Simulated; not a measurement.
# CH6GaSi2: results and run times by method

CH6GaSi2 has 10 atoms, and is taken here with a charge of +1 and with spin multiplicity 1. A run at the r²SCAN-D4/def2-SVP level (112 basis functions) needed 7.0 s, on 2 threads of an AMD EPYC (Zen 3). Every run below took under a minute.

Neighbour distances include: Ga–Si 2.87 Å, Si–Si 2.39 Å, Si–C 1.94 Å, Si–H 1.47 Å. Single points, computed with an electronic-structure code. Each run used 2 threads of an AMD EPYC (Zen 3).

| Method | Basis | Energy (hartree) | Wall time | Notes |
| --- | --- | --- | --- | --- |
| r²SCAN-D4 | def2-SVP (112 functions) | −2544.70156 | 7.0 s | no search from other starts |
| HF | STO-3G (47 functions) | −2512.74131 | 15 s |  |

No cost ratio is given, since the runs differ in settings. A busy host probably lengthened the run of HF/STO-3G.

The r²SCAN-D4/def2-SVP run was launched with `dft run input.yaml --threads 2 --pin off --max-ram 4350MiB --events-out events.jsonl --progress --plain --runs-dir runs`.

Each time is the wall time of a single run on a host shared with other jobs, which makes it rough. The program was a development build of December 2026, and later builds may differ in speed. Unless noted, its times include a search for a lower state from other starts. The results hold for the settings shown, and need not be converged.
